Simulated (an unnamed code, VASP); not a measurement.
# What r²SCAN cost for TiW19

The system is a slab of composition TiW19. A relaxation of the atoms at the r²SCAN+rVV10 level (20 atoms, 5×5×1 k mesh) needed 5.0 min in the unnamed code, on 4 threads of an Intel Xeon 6975P-C (Granite Rapids).

Starting cell: 20 atoms, edges of 5.475, 5.475 and 20.941 Å, angles of 90°, 90° and 109.5°. Relaxation of the atoms, computed with the unnamed code. Settings: plane waves to 500 eV with PAW (an earlier set); a 5×5×1 k mesh; no spin polarisation. r²SCAN+rVV10 took 5.0 min on 4 threads of an Intel Xeon 6975P-C (Granite Rapids). Result: no gap.

Another structure of this composition: 20 atoms, edges of 5.514, 5.514 and 21.005 Å, angles of 90°, 90° and 109.5°. Single point with forces and stress, run with VASP 6.6.1. Settings: plane waves to 400 eV with PAW (Ti_sv, W_sv); an 8×8×1 k mesh; no spin polarisation; PBE. Result: no gap, largest force 0.030 eV/Å.

The r²SCAN+rVV10 run was launched with `dft run input.yaml --threads 4 --pin off --max-ram 10240MiB --backend cpu --events-out ev --progress --plain --runs-dir out`.

Times are wall-clock times, each measured once on a host shared with other jobs, which makes it rough. The unnamed code was a development build of December 2026, and later builds may differ in speed. Results belong to these settings; their convergence is not shown here.
